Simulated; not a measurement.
# How long does PBE0 take for C3H9ClSi?

C3H9ClSi has 14 atoms, and is taken here with a charge of −1 and with spin multiplicity 2. A run at the PBE0-D4/def2-TZVPD level (281 basis functions) needed 25 s, on 4 threads of an Arm Neoverse V1.

Neighbour distances: Si–Cl 2.11 Å, Si–C 1.88 Å, C–H 1.11 Å. Single points, computed with an electronic-structure code. Settings: def2-TZVPD (281 functions); unrestricted; no search from other starts. Each run used 4 threads of an Arm Neoverse V1.

| Method | Energy (hartree) | Wall time | Notes |
| --- | --- | --- | --- |
| PBE-D4 | −869.06219 | 9.0 s | started from an earlier run |
| revPBE-D4 | −869.41675 | 9.0 s | started from an earlier run |
| PBE0-D4 | −869.14671 | 25 s |  |

No ratio to PBE-D4 is drawn for PBE0-D4, since the runs differ in settings. The highest filled level lies above zero in at least one run, where the extra charge is then held only by the finite basis.

The PBE0-D4 run was launched with `dft run in.yaml --threads 4 --pin off --events-out ev --progress --plain --max-ram 8704MiB`.

Times are wall-clock times, each measured once on a host shared with other jobs, which makes it rough. The times of the program are those of a development build of December 2026. Results belong to these settings; their convergence is not shown here.
